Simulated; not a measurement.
# Timings for Ga8Sb3As5: PBEsol and HSE06

The system is a periodic cell of composition Ga8Sb3As5. A run at the HSE06 level (64 atoms, 1×1×1 shifted k mesh) took 45 s, on one NVIDIA GB200 GPU and 8 threads of an Arm Neoverse V2. Every run below took under a minute.

Cell: 64 atoms, space group P1, edges of 11.657 Å, angles of 90°, 24.75 Å³ per atom. Single point with forces, populations and analysis of states, run with an electronic-structure code. Settings: plane waves to 420 eV with PAW; a 1×1×1 shifted k mesh; no spin polarisation; symmetry off. HSE06 took 45 s on one NVIDIA GB200 GPU and 8 threads of an Arm Neoverse V2. Result: largest force 0.030 eV/Å.

At one k point in this cell, the results of HSE06 may be off.

Starting cell: 64 atoms, space group P1, edges of 11.665 Å, angles of 90°, 24.80 Å³ per atom. Relaxation of the atoms and part of the cell, run with an electronic-structure code. Further output: populations. Settings: plane waves to 420 eV with PAW; a 1×1×1 shifted k mesh; no spin polarisation; symmetry off. PBEsol took 5.7 s on one NVIDIA GB200 GPU and 8 threads of an Arm Neoverse V2. Result: relaxed volume 24.75 Å³/atom, gap 0.82 eV.

The HSE06 run was launched with `dft run in.yaml --threads 8 --pin off --max-ram 118750MiB --runs-dir r --events-out ev --progress --plain --backend cuda --devices 0, --max-vram 170GiB`.

Each time is the wall time of a single run on a host shared with other jobs, which makes it rough. Other jobs may have used the GPU too. The times of the program are those of a development build of December 2026. Gaps are read on the k mesh, which can miss the band edges. Results belong to these settings; their convergence is not shown here.
